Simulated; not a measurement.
# C4H12B2Si at 3 levels of theory: results, times and hardware

C4H12B2Si (SMILES B[SiH]1BCCCC1) has 19 atoms, and is taken here as neutral and with spin multiplicity 1. A run at the CCSD(T)/def2-SVP level (162 basis functions) finished in 12 s, on 4 threads of an AMD EPYC 9R45 (Zen 5). Every run below took under a minute.

Neighbour distances include: Si–C 1.92 Å, B–Si 2.01 to 2.04 Å, C–C 1.54 Å, B–C 1.56 Å. Single points, run with an electronic-structure code. Each one ran with 4 threads of an AMD EPYC 9R45 (Zen 5).

| Method | Basis | Energy (hartree) | Correlation energy (hartree) | Wall time | Notes |
| --- | --- | --- | --- | --- | --- |
| MP2 | def2-TZVPP (396 functions) | −497.79671 | −1.00569 | 4.8 s | 11 frozen orbitals |
| CCSD(T) | def2-SVP (162 functions) | −497.41856 | −0.94916 | 12 s | 11 frozen orbitals |

No ratio is drawn from the two times, since the runs differ in settings.

Another geometry was used too. Neighbour distances include: Si–C 1.93 Å, B–Si 1.95 to 1.97 Å, C–C 1.53 Å, B–C 1.57 Å. Single point, computed with an electronic-structure code. Settings: def2-SVP (162 functions); no search from other starts. r²SCAN-D4 took 0.90 s on 4 threads of an AMD EPYC 9R45 (Zen 5). Result: energy −498.37191 hartree.

The CCSD(T)/def2-SVP run was launched with `dft run input.yaml --threads 4 --pin off --max-ram 7830MiB --events-out events.jsonl --progress --plain --runs-dir runs`.

Times are wall-clock times, each measured once on a shared host, where other jobs can slow it. The program was a development build of December 2026, and later builds may differ in speed. Unless noted, its times include a search for a lower state from other starts. The results hold for the settings shown, and need not be converged.
